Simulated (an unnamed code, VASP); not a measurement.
# Timings for CdCl2: PBE, HSE06 and more

The system is a sheet of composition CdCl2. A run at the HSE06 level (3 atoms, 6×6×1 k mesh) took 18 min in VASP, with 1 MPI rank on an AMD EPYC 7R13 (Zen 3).

Cell: 3 atoms, edges of 3.905, 3.905 and 29.567 Å, angles of 90°, 90° and 120°. Single points with forces and stress, computed with VASP 6.6.1. Settings: plane waves to 400 eV with PAW (Cd, Cl); a 6×6×1 k mesh; no spin polarisation.

| Method | Gap (eV) | Largest force (eV/Å) | Wall time | Hardware |
| --- | --- | --- | --- | --- |
| PBE | 3.90 | 0.036 | 50 s | 1 MPI rank, AMD EPYC 9R14 (Zen 4) |
| HSE06 | 5.29 | 0.143 | 18 min | 1 MPI rank, AMD EPYC 7R13 (Zen 3) |

No ratio is drawn from the two times, since the runs differ in hardware and settings. The gap is 1.39 eV wider with HSE06 than with PBE. The time of HSE06 includes a first step with PBE, which took 50 s.

Another structure of this composition: 3 atoms, edges of 3.907, 3.907 and 29.619 Å, angles of 90°, 90° and 120°. Single points with forces, stress, bands on a path, DOS, Bader charges and populations, run with the unnamed code. Settings: a 6×6×1 k mesh; no spin polarisation. Hardware for each run: 1 thread of an Arm Neoverse V1.

| Method | Basis | Gap (eV) | Largest force (eV/Å) | Notes |
| --- | --- | --- | --- | --- |
| PBE | PAW, 420 eV | 3.90 | 0.001 | also fields on a grid |
| r²SCAN | PAW, 500 eV | 4.56 | 0.164 |  |

Each step of the HSE06 run was launched with `mpirun -np 1 vasp_std > vasp.out`.

Each time is the wall time of a single run on a host shared with other jobs, which makes it rough. The unnamed code was a development build of December 2026. Gaps are read on the k mesh, which can miss the band edges. The results hold for the settings shown, and need not be converged.
